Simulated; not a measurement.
# Timings for GeSi2H8O2: r²SCAN, CCSD(T) and more

GeSi2H8O2 (SMILES O[SiH2]O[SiH2][GeH3]) has 13 atoms, and is taken here as neutral and with spin multiplicity 1. A run at the CCSD(T)/def2-SVP level (136 basis functions) finished in 10 s, on 2 threads of an Intel Xeon 6975P-C (Granite Rapids). Every run below took under a minute.

Neighbour distances include: Ge–Si 2.39 Å, Si–O 1.65 to 1.66 Å, Ge–H 1.54 Å, Si–H 1.48 to 1.50 Å. Single points, computed with an electronic-structure code. Each run used 2 threads of an Intel Xeon 6975P-C (Granite Rapids).
- MP2 (def2-TZVPP, 306 functions; 21 frozen orbitals): 7.5 s; energy −2808.84141 hartree, correlation energy −0.98595 hartree
- CCSD(T) (def2-SVP, 136 functions; 21 frozen orbitals): 10 s; energy −2808.04890 hartree, correlation energy −0.87192 hartree

No cost ratio is given, since the runs differ in settings.

Another geometry was used too. Neighbour distances include: Ge–Si 2.33 Å, Si–O 1.61 to 1.63 Å, Ge–H 1.50 to 1.51 Å, Si–H 1.46 to 1.47 Å. Single point, run with an electronic-structure code. Settings: def2-SVP (136 functions); no search from other starts. r²SCAN-D4 took 1.6 s on 2 threads of an Intel Xeon 6975P-C (Granite Rapids). Result: energy −2810.65421 hartree, HOMO–LUMO gap 6.81 eV.

The CCSD(T)/def2-SVP run was launched with `dft run input.yaml --threads 2 --pin off --max-ram 6090MiB --events-out events.jsonl --progress --plain --runs-dir runs`.

Times are wall-clock times, each measured once on a shared host, where other jobs can slow it. The program was a development build of December 2026, and later builds may differ in speed. Unless noted, its times include a search for a lower state from other starts. Results belong to these settings; their convergence is not shown here.
